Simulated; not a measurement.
# CAgBrO: results and run times by method

CAgBrO has 4 atoms, and is taken here with a charge of −1 and with spin multiplicity 2. A run at the PBE0-D4/def2-TZVPD level (174 basis functions) took 27 s, on 4 threads of an Arm Neoverse V2, building on an earlier run.

Neighbour distances: Ag–Br 2.39 Å, Ag–C 2.02 Å, C–O 1.13 Å. Single points, computed with an electronic-structure code. Settings: def2-TZVPD (174 functions); unrestricted; no search from other starts; core potential; started from an earlier run. Hardware for each run: 4 threads of an Arm Neoverse V2.

| Method | Energy (hartree) | Wall time |
| --- | --- | --- |
| PBE-D4 | −2834.12116 | 17 s |
| r²SCAN-D4 | −2834.59368 | 28 s |
| PBE0-D4 | −2834.18345 | 27 s |

No ratio to PBE-D4 is drawn for r²SCAN-D4 or PBE0-D4, because of a start from an earlier run. The highest filled level lies above zero in at least one run, where the extra charge is then held only by the finite basis.

The PBE0-D4 run was launched with `dft run in.yaml --threads 4 --pin off --events-out ev --progress --plain --max-ram 3916MiB`.

Each time is the wall time of a single run on a shared host, where other jobs can slow it. The program was a development build of December 2026, and later builds may differ in speed. Results belong to these settings; their convergence is not shown here.
